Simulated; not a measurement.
# What PBE and HSE06 cost for W32NSe63

The system is a supercell of composition W32NSe63 with a charge of +1 per cell. A run at the HSE06 level (96 atoms, 1×1×1 shifted k mesh) finished in 4.1 min, on one NVIDIA H100 GPU and 4 threads of an AMD EPYC 7R13 (Zen 3), building on an earlier run. Every run below took under five minutes.

Cell: 96 atoms, edges of 13.000, 13.000 and 12.826 Å, angles of 90°, 90° and 120°, 19.55 Å³ per atom. Single points with forces, run with an electronic-structure code. Settings: spin-polarised; total moment held. Each one ran with one NVIDIA H100 GPU and 4 threads of an AMD EPYC 7R13 (Zen 3).
- PBE (plane waves to 420 eV with PAW (an earlier set); 2×2×2 shifted mesh; started from an earlier run; also populations, field gradients and analysis of states): 74 s; no gap, largest force 0.066 eV/Å, net moment 2.00 μB
- r²SCAN (plane waves to 500 eV with PAW (an earlier set); 1×1×1 shifted mesh): 13 s; no gap, largest force 0.381 eV/Å, net moment 2.00 μB
- HSE06 (plane waves to 420 eV with PAW (an earlier set); 1×1×1 shifted mesh; started from an earlier run; also populations, field gradients and analysis of states): 4.1 min; gap 0.13 eV, largest force 0.622 eV/Å, net moment 2.00 μB

No ratio to PBE is drawn for r²SCAN or HSE06, since the runs differ in settings. At one k point in this cell, the results of HSE06 may be off.

Times are wall-clock times, each measured once on a shared host, where other jobs can slow it. Other jobs may have used the GPU too. The program was a development build of December 2026, and later builds may differ in speed. With spin, its times can include a search for a lower state. Gaps lie between the cell's highest filled and lowest empty level on the k mesh. The 1×1×1 mesh is coarse, and a denser one would cost more. The results hold for the settings shown, and need not be converged.
